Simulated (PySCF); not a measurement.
# C5H7FO2: results and run times by method

C5H7FO2 (SMILES FCOC1=COCC1) has 15 atoms, and is taken here as neutral and with spin multiplicity 1. An NMR calculation at the PBE0/pcSseg-1 level (171 basis functions) needed 17 s in PySCF, on 1 thread of an Arm Neoverse V2. Every run below took under a minute.

Neighbour distances: C–F 1.37 Å, C–O 1.37 to 1.43 Å, C–C 1.33 to 1.54 Å, C–H 1.07 to 1.10 Å. NMR calculations with field gradients, computed with PySCF 2.14.0 (with in-house routines). Settings: density fitting.

| Method | Basis | Mean C shielding (ppm) | Mean H shielding (ppm) | HOMO–LUMO gap (eV) | Wall time | Hardware | Notes |
| --- | --- | --- | --- | --- | --- | --- | --- |
| B97-D | def2-SVPD (225 functions) | 99.9 | 27.22 | 4.59 | 48 s | 1 thread, Arm Neoverse V1 | also a triplet excitation |
| PBE0 | pcSseg-1 (171 functions) | 89.3 | 27.01 | 6.84 | 17 s | 1 thread, Arm Neoverse V2 |  |

No cost ratio is given, since the runs differ in hardware and settings.

Times are wall-clock times, each measured once on a host shared with other jobs, which makes it rough. The results hold for the settings shown, and need not be converged.
